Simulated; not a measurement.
# What r²SCAN and CCSD(T) cost for C5H10O2

C5H10O2 (SMILES COC1(OC)CC1) has 17 atoms, and is taken here as neutral and with spin multiplicity 1. A run at the CCSD(T)/def2-SVP level (148 basis functions) took 1.7 min, on 2 threads of an Intel Xeon at 2.5 GHz (Skylake/Cascade Lake).

Neighbour distances: C–O 1.39 to 1.42 Å, C–C 1.49 to 1.53 Å, C–H 1.09 to 1.11 Å. Single points, run with an electronic-structure code. Each one ran with 2 threads of an Intel Xeon at 2.5 GHz (Skylake/Cascade Lake).
- MP2 (def2-TZVPP, 357 functions; 7 frozen orbitals): 38 s; energy −346.28364 hartree, correlation energy −1.32347 hartree
- CCSD(T) (def2-SVP, 148 functions; 7 frozen orbitals): 1.7 min; energy −345.73263 hartree, correlation energy −1.16576 hartree

No cost ratio is given, since the runs differ in settings.

Another geometry was used too. Neighbour distances: C–O 1.39 to 1.42 Å, C–C 1.50 to 1.51 Å, C–H 1.08 to 1.10 Å. Single point, computed with an electronic-structure code. Settings: def2-SVP (148 functions); no search from other starts. r²SCAN-D4 took 5.7 s on 2 threads of an Intel Xeon at 2.5 GHz (Skylake/Cascade Lake). Result: energy −346.48475 hartree, HOMO–LUMO gap 8.05 eV.

The CCSD(T)/def2-SVP run was launched with `dft run input.yaml --threads 2 --pin off --max-ram 5220MiB --events-out events.jsonl --progress --plain --runs-dir runs`.

Times are wall-clock times, each measured once on a host shared with other jobs, which makes it rough. The program was a development build of December 2026, and later builds may differ in speed. Unless noted, its times include a search for a lower state from other starts. The results hold for the settings shown, and need not be converged.
